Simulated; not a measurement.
# What PBE and PBE0 cost for C10H8I2N2Ni

C10H8I2N2Ni has 23 atoms, and is taken here with a charge of +1 and with spin multiplicity 2. A run at the PBE0-D4/def2-TZVP level (565 basis functions) finished in 38 s, on one NVIDIA H100 GPU and 2 threads of an AMD EPYC 7R13 (Zen 3). Every run below took under a minute.

Neighbour distances include: Ni–I 2.51 Å, Ni–N 1.91 Å, C–N 1.35 to 1.37 Å, C–C 1.40 to 1.46 Å. Single points, run with an electronic-structure code. Settings: def2-TZVP (565 functions); unrestricted; no search from other starts; density fitting; core potential. Hardware for each run: one NVIDIA H100 GPU and 2 threads of an AMD EPYC 7R13 (Zen 3).

| Method | Energy (hartree) | Wall time | Notes |
| --- | --- | --- | --- |
| BLYP-D4 | −2599.10488 | 32 s | started from an earlier run |
| PBE-D4 | −2598.39307 | 26 s | started from an earlier run |
| r²SCAN-D4 | −2599.17352 | 18 s | started from an earlier run |
| LC-ωPBE | −2598.67109 | 21 s | started from an earlier run |
| PBE0-D4 | −2598.43153 | 38 s |  |
| ωB97M-V | −2598.89472 | 51 s | started from an earlier run |

No ratio to PBE-D4 is drawn for the higher levels, because of different settings or a start from an earlier run. ⟨S²⟩ of the unrestricted determinant reaches 1.46, against 0.75 for a pure spin state.

The PBE0-D4 run was launched with `dft run in.yaml --threads 2 --pin off --events-out ev --progress --plain --max-ram 22528MiB --backend cuda --devices 0, --max-vram 18GiB`.

Each time is the wall time of a single run on a host shared with other jobs, which makes it rough. Other jobs may have used the GPU too. The times of the program are those of a development build of December 2026. Results belong to these settings; their convergence is not shown here.
